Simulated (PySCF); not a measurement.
# The cost of calculations on ZnHCl

The system is ZnHCl in a periodic box. A run at the G₀W₀@PBE0 level (3 atoms, 1×1×1 k mesh) needed 19 s in PySCF, on 2 threads of an Intel Xeon at 2.5 GHz (Skylake/Cascade Lake), building on an earlier run.

Cell: 3 atoms, edges of 13.000, 11.000 and 11.000 Å, angles of 90°. Single points, run with PySCF 2.14.0. Settings: Gaussian basis def2-svp (all-electron); a 1×1×1 k mesh; no spin polarisation; integrals read from an earlier run. Each one ran with 2 threads of an Intel Xeon at 2.5 GHz (Skylake/Cascade Lake).
- RPA@PBE (10 frozen bands; time includes a second solve with a finite-size correction): 34 s; correlation energy −6.139 eV/atom
- G₀W₀@PBE0 (10 frozen bands): 19 s; gap 12.45 eV

No ratio is drawn from the two times, because of a start from an earlier run. The 12.45 eV of G₀W₀@PBE0 is a quasiparticle gap; its starting point has 8.39 eV.

The G₀W₀@PBE0 run was launched with `OMP_NUM_THREADS=2 python -u run.py > log`.

Each time is the wall time of a single run on a shared host, where other jobs can slow it. Gaps lie between the cell's highest filled and lowest empty level on the k mesh. Results belong to these settings; their convergence is not shown here.
